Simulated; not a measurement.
# GeSi2HF2 at 2 levels of theory: results, times and hardware

GeSi2HF2 has 6 atoms, and is taken here as neutral and with spin multiplicity 2. A run at the r²SCAN-D4/def2-SVP level (101 basis functions) needed 2.5 s, on 2 threads of an Intel Xeon 6975P-C (Granite Rapids).

Neighbour distances: Ge–Si 2.48 Å, Ge–F 1.88 Å, Si–Si 2.25 Å, Si–F 1.68 Å. No bond of normal length joins GeSi2F2 and H, which come within 1.94 Å. Single points, run with an electronic-structure code. Settings: unrestricted. Hardware for each run: 2 threads of an Intel Xeon 6975P-C (Granite Rapids).

| Method | Basis | Energy (hartree) | Wall time | Notes |
| --- | --- | --- | --- | --- |
| r²SCAN-D4 | def2-SVP (101 functions) | −2855.48442 | 2.5 s | no search from other starts |
| HF | STO-3G (47 functions) | −2819.42208 | 1.2 s |  |

No ratio is drawn from the two times, since the runs differ in settings.

The r²SCAN-D4/def2-SVP run was launched with `dft run input.yaml --threads 2 --pin off --max-ram 4350MiB --events-out events.jsonl --progress --plain --runs-dir runs`.

Each time is the wall time of a single run on a host shared with other jobs, which makes it rough. The program was a development build of December 2026, and later builds may differ in speed. Unless noted, its times include a search for a lower state from other starts. The results hold for the settings shown, and need not be converged.
